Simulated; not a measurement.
# What PBE and r²SCAN cost for MoSe3

The system is a crystal of composition MoSe3. A run at the r²SCAN level (4 atoms, 6×6×12 k mesh) took 52 s, on 1 thread of an Arm Neoverse V1.

Cell: 4 atoms, space group P-62m, edges of 6.691, 6.691 and 3.006 Å, angles of 90°, 90° and 120°, 29.13 Å³ per atom. Single points with forces and stress, computed with an electronic-structure code. Settings: a 6×6×12 k mesh; no spin polarisation. Each one ran with 1 thread of an Arm Neoverse V1.
- PBE (plane waves to 420 eV with PAW; also bands on a path, DOS, Bader charges, populations and fields on a grid): 2.1 min; no gap, pressure 0.0 GPa, largest force 0.004 eV/Å
- r²SCAN (plane waves to 500 eV with PAW): 52 s; no gap, pressure −1.2 GPa, largest force 0.181 eV/Å

No cost ratio is given, since the runs differ in settings.

The r²SCAN run was launched with `dft run input.yaml --threads 1 --pin off --max-ram 2560MiB --backend cpu --events-out ev --progress --plain --runs-dir out`.

Times are wall-clock times, each measured once on a shared host, where other jobs can slow it. The times of the program are those of a development build of December 2026. Results belong to these settings; their convergence is not shown here.
